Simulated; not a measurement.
# How long does CCSD(T) take for Si2H4Cl?

Si2H4Cl has 7 atoms, and is taken here with a charge of −1 and with spin multiplicity 1. A run at the CCSD(T)/def2-TZVPPD level (215 basis functions) took 71 s, on 2 threads of an Arm Neoverse V1. Every run below took under five minutes.

Neighbour distances: Si–Cl 2.21 Å, Si–Si 2.21 Å, Si–H 1.50 Å, H–H 0.75 Å. No bond of normal length joins Si2H2Cl and H2, which come within 3.35 Å. Single points, computed with an electronic-structure code. Settings: def2-TZVPPD (215 functions). Each one ran with 2 threads of an Arm Neoverse V1.
- PBE-D4: 2.9 s; energy −1041.15629 hartree
- r²SCAN-D4: 6.5 s; energy −1041.55174 hartree
- B3LYP-D4: 4.7 s; energy −1041.71290 hartree
- PBE0-D4: 5.5 s; energy −1041.24273 hartree, HOMO–LUMO gap 3.76 eV
- ωB97M-V: 15 s; energy −1041.55611 hartree
- CCSD(T) (15 frozen orbitals): 71 s; energy −1040.25170 hartree, correlation energy −0.54901 hartree

With matching settings and hardware, r²SCAN-D4 took about 2.2 times as long as PBE-D4, ωB97M-V about 5.0 times and CCSD(T) about 24 times.

The CCSD(T) run was launched with `dft run in.yaml --threads 2 --pin off --events-out ev --progress --plain --max-ram 4352MiB`.

Each time is the wall time of a single run on a host shared with other jobs, which makes it rough. The program was a development build of December 2026, and later builds may differ in speed. Unless noted, its times include a search for a lower state from other starts. Results belong to these settings; their convergence is not shown here.
